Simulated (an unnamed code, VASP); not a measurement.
# Cs3SbF6: PBEsol and r²SCAN

The system is a crystal of composition Cs3SbF6. A relaxation of cell and atoms at the r²SCAN+rVV10 level (10 atoms, 6×6×6 k mesh) took 5.2 min in the unnamed code, on 4 threads of an Intel Xeon at 2.5 GHz (Skylake/Cascade Lake).

Starting cell: 10 atoms, space group Fm-3m, edges of 7.022 Å, angles of 120°, 120° and 90°, 24.49 Å³ per atom. Relaxation of cell and atoms, computed with the unnamed code. Settings: plane waves to 500 eV with PAW; a 6×6×6 k mesh; no spin polarisation. r²SCAN+rVV10 took 5.2 min on 4 threads of an Intel Xeon at 2.5 GHz (Skylake/Cascade Lake). Result: relaxed volume 24.20 Å³/atom, gap 4.02 eV.

The cell is the same as at the start above. Single point with forces, stress and fields on a grid, computed with VASP 6.6.1. Settings: plane waves to 600 eV with PAW (Cs_sv, F, Sb); a 4×4×4 k mesh; no spin polarisation; PBEsol. Result: gap 3.67 eV, pressure −0.3 GPa, largest force 0.074 eV/Å.

A busy host probably lengthened the run of PBEsol.

The r²SCAN+rVV10 run was launched with `dft run input.yaml --threads 4 --pin off --max-ram 4608MiB --backend cpu --events-out ev --progress --plain --runs-dir out`.

Times are wall-clock times, each measured once on a shared host, where other jobs can slow it. The unnamed code was a development build of December 2026, and later builds may differ in speed. Gaps are read on the k mesh, which can miss the band edges. Results belong to these settings; their convergence is not shown here.
